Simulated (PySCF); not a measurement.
The cost of calculations on CH3I

CH3I (SMILES [CH3].[I-]) has 5 atoms, and is taken here with a charge of −1 and with spin multiplicity 2. A run at the B3LYP-D3(BJ)/ma-def2-TZVP level (107 basis functions) took 4.2 s in PySCF, on 1 thread of an Arm Neoverse N1. Every run below took under a minute.

Neighbour distances: C–H 1.09 Å. No bond of normal length joins CH3 and I, which come within 3.49 Å. Single points, run with PySCF 2.14.0 (with in-house routines). Settings: ma-def2-TZVP (107 functions); unrestricted; density fitting; core potential. Hardware for each run: 1 thread of an Arm Neoverse N1.

Method        Energy (hartree)  Wall time
OPBE          −338.04755        6.1 s
B3LYP-D3(BJ)  −337.76387        4.2 s
M06           −337.67167        12 s

At the same numerical settings on the same kind of machine, B3LYP-D3(BJ) took about 0.69 times as long as OPBE. A ratio under one can come from fewer iterations or a quieter host. No ratio to OPBE is drawn for M06, since the runs differ in settings.

Each time is the wall time of a single run on a host shared with other jobs, which makes it rough. Results belong to these settings; their convergence is not shown here.
